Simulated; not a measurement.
# What r²SCANh and HSE06 cost for CH4NSb

CH4NSb has 7 atoms, and is taken here with a charge of +1 and with spin multiplicity 2. A run at the HSE06-D3(BJ)-ATM/def2-SVPD level (104 basis functions) finished in 9.5 s, on 2 threads of an Arm Neoverse V1.

Neighbour distances: Sb–N 2.06 Å, C–N 1.26 Å, Sb–H 1.71 to 1.72 Å, C–H 1.10 Å. Single point with forces, computed with an electronic-structure code. Settings: def2-SVPD (104 functions); restricted open-shell; no search from other starts; scalar-relativistic; core potential. HSE06-D3(BJ)-ATM took 9.5 s on 2 threads of an Arm Neoverse V1. Result: energy −334.98760 hartree.

Another geometry was used too. Neighbour distances: Sb–N 2.50 Å, C–N 1.23 Å, Sb–H 1.58 to 1.78 Å, C–H 0.76 Å. No bond of normal length joins CH3NSb and H, which come within 1.45 Å. The geometry need not be a minimum. Single point, run with an electronic-structure code. Settings: ANO-RCC-VTZP (184 functions); unrestricted. r²SCANh took 27 s on 2 threads of an Arm Neoverse V1. Result: energy −6575.48634 hartree.

The HSE06-D3(BJ)-ATM/def2-SVPD run was launched with `dft run in.yaml --threads 2 --pin off --events-out ev --progress --plain --max-ram 4352MiB`.

Times are wall-clock times, each measured once on a shared host, where other jobs can slow it. The program was a development build of December 2026, and later builds may differ in speed. Unless noted, its times include a search for a lower state from other starts. Results belong to these settings; their convergence is not shown here.
